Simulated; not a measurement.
# Timings for OsP4H14: PBE, PBE0 and more

OsP4H14 has 19 atoms, and is taken here with a charge of −1 and with spin multiplicity 2. A run at the PBE0-D4/def2-TZVPD level (341 basis functions) needed 63 s, on 4 threads of an Intel Xeon 6975P-C (Granite Rapids).

Neighbour distances: Os–P 2.31 to 2.34 Å, Os–H 1.68 Å, P–H 1.43 to 1.45 Å. Single points, run with an electronic-structure code. Settings: def2-TZVPD (341 functions); unrestricted; no search from other starts; core potential. Hardware for each run: 4 threads of an Intel Xeon 6975P-C (Granite Rapids).
- PBE-D4 (started from an earlier run): 13 s; energy −1464.04655 hartree
- r²SCAN-D4 (started from an earlier run): 61 s; energy −1464.56878 hartree
- PBE0-D4: 63 s; energy −1464.10613 hartree

No ratio to PBE-D4 is drawn for r²SCAN-D4 or PBE0-D4, because of different settings or a start from an earlier run. The highest filled level lies above zero in at least one run, where the extra charge is then held only by the finite basis.

The PBE0-D4 run was launched with `dft run in.yaml --threads 4 --pin off --events-out ev --progress --plain --max-ram 8704MiB`.

Times are wall-clock times, each measured once on a host shared with other jobs, which makes it rough. The program was a development build of December 2026, and later builds may differ in speed. The results hold for the settings shown, and need not be converged.
